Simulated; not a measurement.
# How long does r²SCAN take for CH4BNaO?

CH4BNaO has 8 atoms, and is taken here as neutral and with spin multiplicity 1. A run at the r²SCAN-D4/def2-SVP level (77 basis functions) needed 1.3 s, on 2 threads of an Arm Neoverse V1. Every run below took under ten seconds.

Neighbour distances include: Na–O 2.20 Å, Na–B 2.81 Å, B–O 1.19 Å, B–C 1.54 Å. Single points, run with an electronic-structure code. Hardware for each run: 2 threads of an Arm Neoverse V1.

| Method | Basis | Energy (hartree) | Wall time | Notes |
| --- | --- | --- | --- | --- |
| r²SCAN-D4 | def2-SVP (77 functions) | −302.62091 | 1.3 s | no search from other starts |
| HF | STO-3G (28 functions) | −297.76596 | 0.12 s |  |

No cost ratio is given, since the runs differ in settings.

The r²SCAN-D4/def2-SVP run was launched with `dft run input.yaml --threads 2 --pin off --max-ram 4350MiB --events-out events.jsonl --progress --plain --runs-dir runs`.

Each time is the wall time of a single run on a host shared with other jobs, which makes it rough. The times of the program are those of a development build of December 2026. Unless noted, its times include a search for a lower state from other starts. Results belong to these settings; their convergence is not shown here.
